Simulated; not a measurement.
GeH4F: results and run times by method

GeH4F has 6 atoms, and is taken here as neutral and with spin multiplicity 2. A run at the CCSD(T)/def2-TZVPP level (135 basis functions) needed 66 s, on 2 threads of an Arm Neoverse V1.

Neighbour distances: Ge–F 1.74 Å, Ge–H 1.53 Å. No bond of normal length joins GeH3F and H, which come within 3.16 Å. Single points, run with an electronic-structure code. Settings: unrestricted. Hardware for each run: 2 threads of an Arm Neoverse V1.

Method     Basis                       Energy (hartree)  Correlation energy (hartree)  Wall time  Notes
LDA        def2-TZVPP (135 functions)  −2175.36639       –                             0.95 s
PBE-D4     def2-TZVPP (135 functions)  −2178.79931       –                             1.9 s
B97M-V     def2-TZVPP (135 functions)  −2178.79552       –                             8.5 s
r²SCAN-D4  def2-TZVPP (135 functions)  −2179.16542       –                             3.7 s
B3LYP-D4   def2-TZVPP (135 functions)  −2179.27470       –                             2.6 s
PBE0-D4    def2-TZVPP (135 functions)  −2178.85771       –                             2.6 s
ωB97M-V    def2-TZVPP (135 functions)  −2179.05811       –                             9.0 s
B2PLYP     def2-TZVPP (135 functions)  −2178.79224       –                             3.4 s      10 frozen orbitals
MP2        def2-QZVPP (266 functions)  −2177.97807       −0.80553                      11 s       10 frozen orbitals
RPA@PBE    def2-TZVPP (135 functions)  −2177.91466       −0.83526                      3.0 s      10 frozen orbitals
CCSD(T)    def2-TZVPP (135 functions)  −2177.67000       −0.54542                      66 s       10 frozen orbitals

No ratio to PBE-D4/def2-TZVPP is drawn for the higher levels, because of different settings or searches for a lower state.

The CCSD(T)/def2-TZVPP run was launched with:
    dft run in.yaml --threads 2 --pin off --events-out ev --progress --plain --max-ram 4352MiB

Times are wall-clock times, each measured once on a host shared with other jobs, which makes it rough. The program was a development build of December 2026, and later builds may differ in speed. Unless noted, its times include a search for a lower state from other starts. Results belong to these settings; their convergence is not shown here.
